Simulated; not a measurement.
# The cost of calculations on LaIn3

The system is a crystal of composition LaIn3. A run at the HSE06 level (4 atoms, 3×3×3 k mesh) took 33 s, on 1 thread of an Intel Xeon at 2.3 GHz. Every run below took under five minutes.

Cell: 4 atoms, space group Pm-3m, edges of 4.774 Å, angles of 90°, 27.20 Å³ per atom. Single points with forces and stress, run with an electronic-structure code. Settings: no spin polarisation.

| Method | Basis | k mesh | Gap (eV) | Pressure (GPa) | Wall time | Hardware | Notes |
| --- | --- | --- | --- | --- | --- | --- | --- |
| LDA | all-electron LAPW | 6×6×6 | none | −3.9 | 8.1 s | 4 threads, Arm Neoverse V1 | also bands on a path |
| PBEsol | all-electron LAPW | 6×6×6 | none | −2.2 | 8.2 s | 4 threads, Arm Neoverse V1 | also bands on a path |
| r²SCAN | PAW, 500 eV | 3×3×3 | none | −0.1 | 11 s | 1 thread, Intel Xeon at 2.3 GHz | also DOS |
| HSE06 | PAW, 420 eV | 3×3×3 | none | −0.3 | 33 s | 1 thread, Intel Xeon at 2.3 GHz | also DOS |
| PBE0 | PAW, 420 eV | 3×3×3 | none | −0.3 | 27 s | 1 thread, Intel Xeon at 2.3 GHz | also DOS and fields on a grid |

No ratio to LDA is drawn for r²SCAN, HSE06 or PBE0, since the runs differ in hardware and settings. A busy host probably lengthened the run of r²SCAN.

The starting cell is the same as above. Relaxations of cell and atoms, run with an electronic-structure code. Settings: a 10×10×10 k mesh; no spin polarisation.

| Method | Basis | Relaxed volume (Å³/atom) | Gap (eV) | Wall time | Hardware |
| --- | --- | --- | --- | --- | --- |
| PBE | PAW, 420 eV | 27.61 | none | 54 s | 1 thread, Intel Xeon Platinum 8375C (Ice Lake) |
| r²SCAN | PAW, 500 eV | 27.08 | none | 68 s | 1 thread, Arm Neoverse V2 |

No cost ratio is given, since the runs differ in hardware and settings.

The HSE06 run was launched with `dft run input.yaml --threads 1 --pin off --max-ram 3584MiB --backend cpu --events-out ev --progress --plain --runs-dir out`.

Times are wall-clock times, each measured once on a shared host, where other jobs can slow it. The program was a development build of December 2026, and later builds may differ in speed. Some runs may not have reached the lowest state. The results hold for the settings shown, and need not be converged.
